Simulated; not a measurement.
# How long does CCSD(T) take for C2H3MgSi?

C2H3MgSi (SMILES C[C]1=[Si][Mg]1) has 7 atoms, and is taken here as neutral and with spin multiplicity 2. A run at the CCSD(T)/def2-SVP level (79 basis functions) finished in 24 s, on 1 thread of an Arm Neoverse V1. Every run below took under five minutes.

Neighbour distances include: Mg–Si 2.73 Å, Si–C 1.68 Å, Mg–C 2.28 Å, C–C 1.49 Å. Single points, computed with an electronic-structure code. Settings: unrestricted. Each one ran with 1 thread of an Arm Neoverse V1.

| Method | Basis | Energy (hartree) | Correlation energy (hartree) | Wall time | Notes |
| --- | --- | --- | --- | --- | --- |
| MP2 | def2-TZVPP (178 functions) | −566.58028 | −0.60650 | 72 s | 8 frozen orbitals |
| CCSD(T) | def2-SVP (79 functions) | −566.15278 | −0.43678 | 24 s | 8 frozen orbitals |

No ratio is drawn from the two times, since the runs differ in settings. ⟨S²⟩ of the unrestricted determinant reaches 1.11, against 0.75 for a pure spin state.

Another geometry was used too. Neighbour distances include: Mg–Si 2.53 Å, Si–C 1.74 Å, Mg–C 2.35 Å, C–C 1.49 Å. Single point, run with an electronic-structure code. Settings: def2-SVP (79 functions); unrestricted; no search from other starts. r²SCAN-D4 took 5.7 s on 1 thread of an Arm Neoverse V1. Result: energy −567.16315 hartree.

The CCSD(T)/def2-SVP run was launched with `dft run input.yaml --threads 1 --pin off --max-ram 2610MiB --events-out events.jsonl --progress --plain --runs-dir runs`.

Each time is the wall time of a single run on a shared host, where other jobs can slow it. The program was a development build of December 2026, and later builds may differ in speed. Unless noted, its times include a search for a lower state from other starts. Results belong to these settings; their convergence is not shown here.
